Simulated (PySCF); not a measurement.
# The cost of calculations on GdH3O3

GdH3O3 has 7 atoms, and is taken here with a charge of −1 and with spin multiplicity 1. A run at the CAM-B3LYP level (88 basis functions) took 25 s in PySCF, on 2 threads of an Intel Xeon at 2.5 GHz (Skylake/Cascade Lake), building on an earlier run.

Neighbour distances: Gd–O 2.25 Å, O–H 0.96 Å. Single points with forces, computed with PySCF 2.14.0. Settings: Gd lcecp-0-SVP with ECP54, O def2-SVP, H def2-SVP (88 functions); density fitting; 8 f electrons in the core, outside the multiplicity; started from an earlier run. Hardware for each run: 2 threads of an Intel Xeon at 2.5 GHz (Skylake/Cascade Lake).

| Method | Energy (hartree) | HOMO–LUMO gap (eV) | Wall time |
| --- | --- | --- | --- |
| revPBE | −257.30560 | 2.82 | 23 s |
| CAM-B3LYP | −257.23909 | 6.83 | 25 s |

No cost ratio is given, because of a start from an earlier run.

The CAM-B3LYP run was launched with `OMP_NUM_THREADS=2 python run.py`.

Times are wall-clock times, each measured once on a shared host, where other jobs can slow it. Results belong to these settings; their convergence is not shown here.
